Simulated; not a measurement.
What PBE and CCSD(T) cost for C2H7BrO2Si

C2H7BrO2Si (SMILES CO[SiH](Br)OC) has 13 atoms, and is taken here as neutral and with spin multiplicity 1. A run at the CCSD(T)/def2-TZVPP level (312 basis functions) needed 15 s, on one NVIDIA H100 GPU and 2 threads of an AMD EPYC 7R13 (Zen 3). Every run below took under a minute.

Neighbour distances include: Si–Br 2.21 Å, Si–O 1.62 to 1.63 Å, C–O 1.41 Å, Si–H 1.48 Å. Single points, computed with an electronic-structure code. Each one ran with one NVIDIA H100 GPU and 2 threads of an AMD EPYC 7R13 (Zen 3).

Method     Basis                       Energy (hartree)  Correlation energy (hartree)  HOMO–LUMO gap (eV)  Dipole (D)  Wall time  Notes
PBE-D4     def2-TZVPP (312 functions)  −3093.94861       –                             6.88                2.34        9.5 s      also forces
r²SCAN-D4  def2-TZVPP (312 functions)  −3094.59197       –                             7.69                2.45        10 s       also forces
B3LYP-D4   def2-TZVPP (312 functions)  −3094.82476       –                             8.67                2.47        11 s       also forces
PBE0-D4    def2-TZVPP (312 functions)  −3094.08140       –                             9.21                –           9.6 s
ωB97X-V    def2-TZVPP (312 functions)  −3094.39984       –                             13.63               –           14 s
B2PLYP     def2-TZVPP (312 functions)  −3094.07913       –                             –                   –           11 s       18 frozen orbitals
MP2        def2-QZVPP (597 functions)  −3092.80093       −1.59926                      –                   –           11 s       18 frozen orbitals
CCSD(T)    def2-TZVPP (312 functions)  −3092.42845       −1.29707                      –                   –           15 s       18 frozen orbitals

No ratio to PBE-D4/def2-TZVPP is drawn for the higher levels, because of different settings or a GPU on a shared host. A busy host probably lengthened several of these runs.

The CCSD(T)/def2-TZVPP run was launched with:
    dft run in.yaml --threads 2 --pin off --events-out ev --progress --plain --max-ram 32768MiB --backend cuda --devices 0, --max-vram 18GiB

Times are wall-clock times, each measured once on a shared host, where other jobs can slow it. Other jobs may have used the GPU too. The program was a development build of December 2026, and later builds may differ in speed. Unless noted, its times include a search for a lower state from other starts. Results belong to these settings; their convergence is not shown here.
